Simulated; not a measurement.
# C2HOZn: results and run times by method

C2HOZn has 5 atoms, and is taken here with a charge of −1 and with spin multiplicity 1. A run at the r²SCAN-D4/def2-SVPD level (105 basis functions) needed 9.3 s, on 1 thread of an AMD EPYC (Zen 3). Every run below took under ten seconds.

Neighbour distances: C–O 1.24 Å, C–C 1.23 Å, C–H 1.06 Å. No bond of normal length joins C2HO and Zn, which come within 2.56 Å. Single points, computed with an electronic-structure code. Each run used 1 thread of an AMD EPYC (Zen 3).
- r²SCAN-D4 (def2-SVPD, 105 functions; no search from other starts): 9.3 s; energy −1930.95466 hartree
- HF (STO-3G, 34 functions): 6.3 s; energy −1906.18561 hartree

No ratio is drawn from the two times, since the runs differ in settings. A busy host probably lengthened the runs of r²SCAN-D4/def2-SVPD and HF/STO-3G.

The r²SCAN-D4/def2-SVPD run was launched with `dft run input.yaml --threads 1 --pin off --max-ram 2610MiB --events-out events.jsonl --progress --plain --runs-dir runs`.

Each time is the wall time of a single run on a shared host, where other jobs can slow it. The program was a development build of December 2026, and later builds may differ in speed. Unless noted, its times include a search for a lower state from other starts. Results belong to these settings; their convergence is not shown here.
